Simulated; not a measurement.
# C2H6Te at 10 levels of theory: results, times and hardware

C2H6Te (SMILES C=C.[TeH2]) has 9 atoms, and is taken here as neutral and with spin multiplicity 1. A run at the CCSD(T)/def2-TZVPPD level (235 basis functions) finished in 2.0 min, on 4 threads of an Arm Neoverse V1. Every run below took under five minutes.

Neighbour distances: C–C 1.33 Å, Te–H 1.65 to 1.66 Å, C–H 1.08 Å. No bond of normal length joins C2H4 and H2Te, which come within 3.32 Å. Single points, run with an electronic-structure code. Settings: core potential. Hardware for each run: 4 threads of an Arm Neoverse V1.

| Method | Basis | Energy (hartree) | Correlation energy (hartree) | HOMO–LUMO gap (eV) | Wall time | Notes |
| --- | --- | --- | --- | --- | --- | --- |
| PBE-D4 | def2-TZVPPD (235 functions) | −347.70869 | – | – | 1.7 s |  |
| revPBE-D4 | def2-TZVPPD (235 functions) | −347.86892 | – | – | 1.7 s |  |
| B97M-V | def2-TZVPPD (235 functions) | −347.82338 | – | – | 7.5 s |  |
| r²SCAN-D4 | def2-TZVPPD (235 functions) | −347.88074 | – | – | 3.3 s |  |
| B3LYP-D4 | def2-TZVPPD (235 functions) | −347.94085 | – | – | 2.2 s |  |
| HSE06-D4 | def2-TZVPPD (235 functions) | −347.73212 | – | – | 2.2 s |  |
| PBE0-D4 | def2-TZVPPD (235 functions) | −347.73965 | – | 5.92 | 2.0 s |  |
| B2PLYP | def2-TZVPPD (235 functions) | −347.57533 | – | – | 4.6 s | 6 frozen orbitals |
| MP2 | def2-QZVPPD (415 functions) | −347.22441 | −1.00021 | – | 17 s | 6 frozen orbitals |
| CCSD(T) | def2-TZVPPD (235 functions) | −347.07794 | −0.85919 | – | 2.0 min | 6 frozen orbitals |

On like hardware and at like settings, PBE0-D4/def2-TZVPPD took about 1.2 times as long as PBE-D4/def2-TZVPPD, B2PLYP/def2-TZVPPD about 2.7 times and CCSD(T)/def2-TZVPPD about 70 times. No ratio to PBE-D4/def2-TZVPPD is drawn for MP2/def2-QZVPPD, since the runs differ in settings.

The CCSD(T)/def2-TZVPPD run was launched with `dft run in.yaml --threads 4 --pin off --events-out ev --progress --plain --max-ram 9574MiB`.

Times are wall-clock times, each measured once on a host shared with other jobs, which makes it rough. The program was a development build of December 2026, and later builds may differ in speed. Unless noted, its times include a search for a lower state from other starts. Results belong to these settings; their convergence is not shown here.
